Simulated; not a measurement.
# The cost of calculations on C2H7AlF3P

C2H7AlF3P has 14 atoms, and is taken here with a charge of −1 and with spin multiplicity 2. A run at the HSE06-D4/def2-TZVPD level (343 basis functions) needed 45 s, on 4 threads of an Intel Xeon at 2.5 GHz, building on an earlier run. Every run below took under five minutes.

Neighbour distances include: Al–P 2.42 Å, Al–F 1.67 to 1.68 Å, C–P 1.82 Å, P–H 1.42 Å. Single points, computed with an electronic-structure code. Settings: def2-TZVPD (343 functions); unrestricted; no search from other starts. Each run used 4 threads of an Intel Xeon at 2.5 GHz.

| Method | Energy (hartree) | Wall time | Notes |
| --- | --- | --- | --- |
| PBE-D4 | −963.49640 | 24 s | started from an earlier run |
| HSE06-D4 | −963.52710 | 45 s | started from an earlier run |
| PBE0-D4 | −963.55733 | 75 s |  |

No ratio to PBE-D4 is drawn for HSE06-D4 or PBE0-D4, because of different settings or a start from an earlier run. The highest filled level lies above zero in at least one run, where the extra charge is then held only by the finite basis.

The HSE06-D4 run was launched with `dft run in.yaml --threads 4 --pin off --events-out ev --progress --plain --max-ram 4787MiB`.

Times are wall-clock times, each measured once on a host shared with other jobs, which makes it rough. The program was a development build of December 2026, and later builds may differ in speed. The results hold for the settings shown, and need not be converged.
